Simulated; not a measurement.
What PBE and r²SCAN cost for Ga64As63N

The system is a supercell of composition Ga64As63N with a charge of −1 per cell. A run at the r²SCAN level (128 atoms, 2×2×2 shifted k mesh) finished in 55 s, on one NVIDIA H100 GPU and 4 threads of an AMD EPYC 7R13 (Zen 3). Every run below took under a minute.

Cell: 128 atoms, edges of 16.023 Å, angles of 60°, 22.72 Å³ per atom. Single points with forces, computed with an electronic-structure code. Settings: spin-polarised; total moment held. Hardware for each run: one NVIDIA H100 GPU and 4 threads of an AMD EPYC 7R13 (Zen 3).

Method  Basis                         k mesh         Gap (eV)  Largest force (eV/Å)  Net moment (μB)  Wall time  Notes
PBE     PAW (an earlier set), 420 eV  1×1×1          0.04      0.134                 1.00             16 s       started from an earlier run
r²SCAN  PAW (an earlier set), 500 eV  2×2×2 shifted  none      0.112                 1.00             55 s

No ratio is drawn from the two times, since the runs differ in settings.

Times are wall-clock times, each measured once on a shared host, where other jobs can slow it. Other jobs may have used the GPU too. The program was a development build of December 2026, and later builds may differ in speed. With spin, its times can include a search for a lower state. Gaps lie between the cell's highest filled and lowest empty level on the k mesh. The results hold for the settings shown, and need not be converged.
